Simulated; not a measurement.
The cost of calculations on MgS

MgS has 2 atoms, and is taken here as neutral and with spin multiplicity 1. A run at the CCSD(T)/def2-QZVPP level (133 basis functions) took 29 s, on 1 thread of an Arm Neoverse V1.

Neighbour distances: Mg–S 2.34 Å. Single points, computed with an electronic-structure code.

Method    Basis                       Energy (hartree)  Correlation energy (hartree)  Wall time  Hardware                   Notes
BLYP      def2-QZVPP (133 functions)  −598.29442        –                             27 s       1 thread, Arm Neoverse V1  unrestricted
PBE       def2-QZVPP (133 functions)  −597.98612        –                             25 s       1 thread, Arm Neoverse V1  unrestricted
B97M-V    def2-QZVPP (133 functions)  −598.12493        –                             93 s       1 thread, Arm Neoverse V1  unrestricted
r²SCAN    def2-QZVPP (133 functions)  −598.22035        –                             81 s       1 thread, Arm Neoverse V1  unrestricted
HF        def2-QZVPP (133 functions)  −597.17810        –                             19 s       1 thread, Arm Neoverse V1  unrestricted
B3LYP     def2-QZVPP (133 functions)  −598.31502        –                             42 s       1 thread, Arm Neoverse V1  unrestricted
PBE0      def2-QZVPP (133 functions)  −598.02668        –                             36 s       1 thread, Arm Neoverse V1  unrestricted
ωB97M-V   def2-QZVPP (133 functions)  −598.23615        –                             42 s       1 thread, Arm Neoverse V1  unrestricted
B2PLYP    def2-QZVPP (133 functions)  −598.03348        –                             28 s       1 thread, Arm Neoverse V1  10 frozen orbitals; unrestricted
MP2       def2-SVPD (48 functions)    −597.09417        −0.13788                      2.4 s      1 thread, Arm Neoverse V2  no frozen orbitals; unrestricted
RPA@PBE   6-31G (26 functions)        −597.19359        −0.14991                      6.5 s      1 thread, Arm Neoverse V2  10 frozen orbitals; unrestricted
CCSD(T)   def2-QZVPP (133 functions)  −597.38949        −0.25800                      29 s       1 thread, Arm Neoverse V1  10 frozen orbitals
CCSDT(Q)  6-31G (26 functions)        −597.15747        −0.10090                      1.3 s      1 thread, Arm Neoverse V2  10 frozen orbitals
CCSDTQ    6-31G (26 functions)        −597.15707        −0.10051                      3.9 s      1 thread, Arm Neoverse V2  10 frozen orbitals
full CI   6-31G (26 functions)        −597.15691        –                             6.0 s      1 thread, Arm Neoverse V2  10 frozen orbitals

With matching settings and hardware, full CI/6-31G took about 4.7 times as long as CCSDT(Q)/6-31G. ⟨S²⟩ of the unrestricted determinant reaches 1.02, against 0.00 for a pure spin state. The T1 diagnostic reaches 0.047, so coupled cluster is less dependable here than usual.

Neighbour distances at the start: Mg–S 2.14 Å. Geometry optimisations, run with an electronic-structure code.

Method     Basis                      Energy (hartree)  Correlation energy (hartree)  Dipole (D)  Wall time  Hardware                                                 Notes
PBE-D4     def2-TZVPP (74 functions)  −597.97033        –                             7.05        5.6 s      2 threads, Intel Xeon at 2.5 GHz (Skylake/Cascade Lake)
r²SCAN-D4  def2-TZVPP (74 functions)  −598.20444        –                             7.67        9.4 s      2 threads, Intel Xeon at 2.5 GHz (Skylake/Cascade Lake)
B3LYP-D4   def2-TZVPP (74 functions)  −598.30053        –                             7.37        5.3 s      2 threads, Intel Xeon at 2.5 GHz (Skylake/Cascade Lake)
B2PLYP     def2-TZVPP (74 functions)  −598.07008        –                             –           13 s       2 threads, Intel Xeon at 2.5 GHz (Skylake/Cascade Lake)  6 frozen orbitals
MP2        def2-TZVPP (74 functions)  −597.49190        −0.37190                      –           12 s       1 thread, Intel Xeon at 2.5 GHz (Skylake/Cascade Lake)   6 frozen orbitals
CCSD(T)    cc-pV(T+d)Z                −597.42961        −0.29472                      –           43 s       2 threads, Intel Xeon at 2.5 GHz (Skylake/Cascade Lake)  6 frozen orbitals

No ratio to PBE-D4/def2-TZVPP is drawn for the higher levels, because of different hardware or settings or possibly different numbers of steps.

The CCSD(T)/def2-QZVPP run was launched with:
    dft run in.yaml --threads 1 --pin off --events-out ev --progress --plain --max-ram 2393MiB

Each time is the wall time of a single run on a shared host, where other jobs can slow it. The times of the program are those of a development build of December 2026. Unless noted, its times include a search for a lower state from other starts. Results belong to these settings; their convergence is not shown here.
